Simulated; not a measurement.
How long does CCSDT(Q) take for AlH3Cl?

AlH3Cl has 5 atoms, and is taken here as neutral and with spin multiplicity 2. A run at the CCSDT(Q)/cc-pVDZ level (51 basis functions) needed 76 s, on 1 thread of an Arm Neoverse N1. Every run below took under five minutes.

Neighbour distances: Al–H 1.59 Å. No bond of normal length joins AlH2, H and Cl, which come within 1.82 Å. The geometry need not be a minimum. Single points, run with an electronic-structure code. Each run used 1 thread of an Arm Neoverse N1.

Method          Basis                   Energy (hartree)  Correlation energy (hartree)  Wall time  Notes
LDA             cc-pVDZ (51 functions)  −701.75300        –                             3.1 s      unrestricted
PBE             cc-pVDZ (51 functions)  −704.01102        –                             7.5 s      unrestricted
r²SCAN          cc-pVDZ (51 functions)  −704.28388        –                             24 s       unrestricted
HF              cc-pVDZ (51 functions)  −703.08510        –                             1.4 s      unrestricted
B3LYP           cc-pVDZ (51 functions)  −704.38903        –                             3.1 s      unrestricted
PBE0            cc-pVDZ (51 functions)  −704.07343        –                             3.2 s      unrestricted
ωB97M-V         cc-pVDZ (51 functions)  −704.28301        –                             14 s       unrestricted
B2PLYP          cc-pVDZ (51 functions)  −704.06817        –                             3.8 s      10 frozen orbitals; unrestricted
MP2             cc-pVDZ (51 functions)  −703.28621        −0.20111                      2.6 s      10 frozen orbitals; unrestricted
RPA@PBE         cc-pVDZ (51 functions)  −703.46226        −0.40164                      10 s       10 frozen orbitals; unrestricted
SC-NEVPT2(3,3)  cc-pVDZ (51 functions)  −703.29093        –                             3.3 s      frozen core; restricted open-shell
CCSD(T)         cc-pVDZ (51 functions)  −703.32973        −0.24463                      8.5 s      10 frozen orbitals; unrestricted
CCSDT           STO-3G (21 functions)   −695.27858        −0.06385                      1.7 s      10 frozen orbitals; unrestricted
CCSDT(Q)        cc-pVDZ (51 functions)  −703.33098        −0.24588                      76 s       10 frozen orbitals; unrestricted

No ratio to PBE/cc-pVDZ is drawn for the higher levels, because of different settings or searches for a lower state. CCSDT(Q)/cc-pVDZ lies 1.25 millihartree below CCSD(T)/cc-pVDZ.

The CCSDT(Q)/cc-pVDZ run was launched with:
    dft run in.yaml --threads 1 --pin off --events-out ev --progress --plain --max-ram 2393MiB

Times are wall-clock times, each measured once on a host shared with other jobs, which makes it rough. The program was a development build of December 2026, and later builds may differ in speed. Unless noted, its times include a search for a lower state from other starts. The results hold for the settings shown, and need not be converged.
